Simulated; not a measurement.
# WS3O: results and run times by method

WS3O has 5 atoms, and is taken here with a charge of −1 and with spin multiplicity 2. A run at the PBE0-D4/def2-SVPD level (139 basis functions) finished in 35 s, on 1 thread of an Arm Neoverse V2. Every run below took under five minutes.

Neighbour distances: W–S 2.24 Å, W–O 1.74 Å. Single point with forces, computed with an electronic-structure code. Settings: def2-SVPD (139 functions); unrestricted; core potential. PBE0-D4 took 35 s on 1 thread of an Arm Neoverse V2. Result: energy −1336.24416 hartree.

Another geometry was used too. Neighbour distances: W–S 2.25 Å, W–O 1.70 Å. Single point with forces, run with an electronic-structure code. Settings: def2-SVPD (139 functions); unrestricted; core potential. HF took 98 s on 1 thread of an Arm Neoverse V2. Result: energy −1333.62054 hartree.

⟨S²⟩ of the unrestricted determinant reaches 1.34, against 0.75 for a pure spin state.

The PBE0-D4 run was launched with `dft run input.yaml --threads 1 --pin off --max-ram 2560MiB --backend cpu --events-out ev --progress --plain --runs-dir out`.

Each time is the wall time of a single run on a shared host, where other jobs can slow it. The program was a development build of December 2026, and later builds may differ in speed. Unless noted, its times include a search for a lower state from other starts. The results hold for the settings shown, and need not be converged.
